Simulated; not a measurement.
# Timings for C5H6ClF3: r²SCAN and PBE0

C5H6ClF3 (SMILES FC(F)(F)C1CC(Cl)C1) has 15 atoms, and is taken here as neutral and with spin multiplicity 3, which need not be its ground state. A run at the PBE0/def2-SVPD level (244 basis functions) finished in 2.6 min, on 2 threads of an Intel Xeon at 2.5 GHz (Skylake/Cascade Lake). Every run below took under five minutes.

Neighbour distances: C–Cl 1.78 Å, C–F 1.34 Å, C–C 1.50 to 1.54 Å, C–H 1.10 Å. Single point, run with an electronic-structure code. Settings: def2-SVPD (244 functions); unrestricted. PBE0 took 2.6 min on 2 threads of an Intel Xeon at 2.5 GHz (Skylake/Cascade Lake). Result: energy −952.48819 hartree.

Another geometry was used too. Neighbour distances: C–Cl 1.77 Å, C–F 1.34 Å, C–C 1.51 to 1.54 Å, C–H 1.09 Å. Single point, run with an electronic-structure code. Settings: def2-SVP (160 functions); unrestricted; no search from other starts. r²SCAN-D4 took 22 s on 2 threads of an Intel Xeon at 2.5 GHz (Skylake/Cascade Lake). Result: energy −952.83623 hartree.

The PBE0/def2-SVPD run was launched with `dft run input.yaml --threads 2 --pin off --max-ram 5220MiB --events-out events.jsonl --progress --plain --runs-dir runs`.

Each time is the wall time of a single run on a shared host, where other jobs can slow it. The program was a development build of December 2026, and later builds may differ in speed. Unless noted, its times include a search for a lower state from other starts. The results hold for the settings shown, and need not be converged.
